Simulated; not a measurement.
# The cost of calculations on CH3AlOSi

CH3AlOSi (SMILES C#[Si][AlH][OH]) has 7 atoms, and is taken here as neutral and with spin multiplicity 1. A geometry optimisation at the BHLYP-D4/def2-SVP level (79 basis functions) needed 52 s, on 1 thread of an Intel Xeon Platinum 8581C (Emerald Rapids). Every run below took under a minute.

Neighbour distances at the start include: Al–Si 2.39 Å, Al–O 1.65 Å, Si–C 1.71 Å, Al–H 1.57 Å. Geometry optimisations, computed with an electronic-structure code.
- PBE (cc-pVDZ, 79 functions): 38 s on 1 thread of an Intel Xeon 6975P-C (Granite Rapids); energy −646.61992 hartree, dipole 1.67 D
- BHLYP-D4 (def2-SVP, 79 functions; no search from other starts): 52 s on 1 thread of an Intel Xeon Platinum 8581C (Emerald Rapids); energy −646.73546 hartree, dipole 0.70 D

No ratio is drawn from the two times, since the runs differ in hardware and settings.

The BHLYP-D4/def2-SVP run was launched with `dft run input.yaml --threads 1 --pin off --max-ram 2048MiB --backend cpu --events-out ev --progress --plain --runs-dir out`.

Each time is the wall time of a single run on a host shared with other jobs, which makes it rough. The program was a development build of December 2026, and later builds may differ in speed. Unless noted, its times include a search for a lower state from other starts. The results hold for the settings shown, and need not be converged.
